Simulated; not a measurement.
# The cost of calculations on Sn20H28

Sn20H28 has 48 atoms, and is taken here as neutral and with spin multiplicity 1. A run at the RPA@PBE/def2-SVP level (660 basis functions) needed 17 s, on one NVIDIA H100 GPU and 4 threads of an AMD EPYC 7R13 (Zen 3), building on an earlier run. Every run below took under a minute.

Neighbour distances: Sn–Sn 2.81 to 2.83 Å, Sn–H 1.74 to 1.75 Å. Single points, run with an electronic-structure code. Settings: def2-SVP (660 functions); no search from other starts; core potential; started from an earlier run. Hardware for each run: one NVIDIA H100 GPU and 4 threads of an AMD EPYC 7R13 (Zen 3).

| Method | Energy (hartree) | Correlation energy (hartree) | HOMO–LUMO gap (eV) | Dipole (D) | Wall time | Notes |
| --- | --- | --- | --- | --- | --- | --- |
| LDA | −4296.29668 | – | 2.77 | – | 5.5 s | density fitting |
| PBE-D4 | −4303.16773 | – | 2.89 | 0.02 | 6.5 s | density fitting; also forces |
| r²SCAN-D4 | −4304.81832 | – | 3.26 | – | 7.5 s | density fitting |
| PBE0-D4 | −4303.41304 | – | 4.41 | 0.04 | 9.6 s | density fitting; also forces |
| r²SCANh-D4 | −4304.60912 | – | 3.79 | – | 10 s | density fitting |
| MP2 | −4285.82062 | −2.25123 | – | – | 13 s | 80 frozen orbitals |
| RPA@PBE | −4287.22731 | −4.01585 | – | – | 17 s | 80 frozen orbitals |

No ratio to PBE-D4 is drawn for the higher levels, because of different settings or a start from an earlier run.

The RPA@PBE run was launched with `dft run in.yaml --threads 4 --pin off --events-out ev --progress --plain --max-ram 46080MiB --backend cuda --devices 0, --max-vram 37GiB`.

Each time is the wall time of a single run on a host shared with other jobs, which makes it rough. Other jobs may have used the GPU too. The program was a development build of December 2026, and later builds may differ in speed. Results belong to these settings; their convergence is not shown here.
